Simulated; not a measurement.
# CH5AlOSi at 2 levels of theory: results, times and hardware

CH5AlOSi has 9 atoms, and is taken here as neutral and with spin multiplicity 1. A run at the r²SCAN-D4/def2-SVP level (89 basis functions) took 1.5 s, on 2 threads of an Arm Neoverse V1. Every run below took under ten seconds.

Neighbour distances include: Al–Si 2.39 Å, Al–O 1.66 Å, Si–C 1.94 Å, Si–H 1.54 Å. Single points, computed with an electronic-structure code. Each run used 2 threads of an Arm Neoverse V1.
- r²SCAN-D4 (def2-SVP, 89 functions; no search from other starts): 1.5 s; energy −647.87733 hartree
- HF (STO-3G, 33 functions): 0.12 s; energy −638.70377 hartree

No ratio is drawn from the two times, since the runs differ in settings.

The r²SCAN-D4/def2-SVP run was launched with `dft run input.yaml --threads 2 --pin off --max-ram 4350MiB --events-out events.jsonl --progress --plain --runs-dir runs`.

Each time is the wall time of a single run on a shared host, where other jobs can slow it. The program was a development build of December 2026, and later builds may differ in speed. Unless noted, its times include a search for a lower state from other starts. The results hold for the settings shown, and need not be converged.
